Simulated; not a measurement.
# What HF and r²SCAN cost for AlGeSiH3F

AlGeSiH3F (SMILES [F][Al+][GeH]=[SiH2]) has 7 atoms, and is taken here with a charge of +1 and with spin multiplicity 1. A run at the r²SCAN-D4/def2-SVP level (97 basis functions) needed 1.7 s, on 1 thread of an Intel Xeon 6975P-C (Granite Rapids). Every run below took under ten seconds.

Neighbour distances include: Ge–Si 2.48 Å, Al–Ge 2.44 Å, Al–F 1.63 Å, Ge–H 1.64 Å. Single points, computed with an electronic-structure code. Each run used 1 thread of an Intel Xeon 6975P-C (Granite Rapids).
- r²SCAN-D4 (def2-SVP, 97 functions; no search from other starts): 1.7 s; energy −2709.70643 hartree, HOMO–LUMO gap 2.74 eV
- HF (STO-3G, 44 functions): 0.24 s; energy −2675.96889 hartree

No cost ratio is given, since the runs differ in settings.

The r²SCAN-D4/def2-SVP run was launched with `dft run input.yaml --threads 1 --pin off --max-ram 2610MiB --events-out events.jsonl --progress --plain --runs-dir runs`.

Each time is the wall time of a single run on a host shared with other jobs, which makes it rough. The times of the program are those of a development build of December 2026. Unless noted, its times include a search for a lower state from other starts. The results hold for the settings shown, and need not be converged.
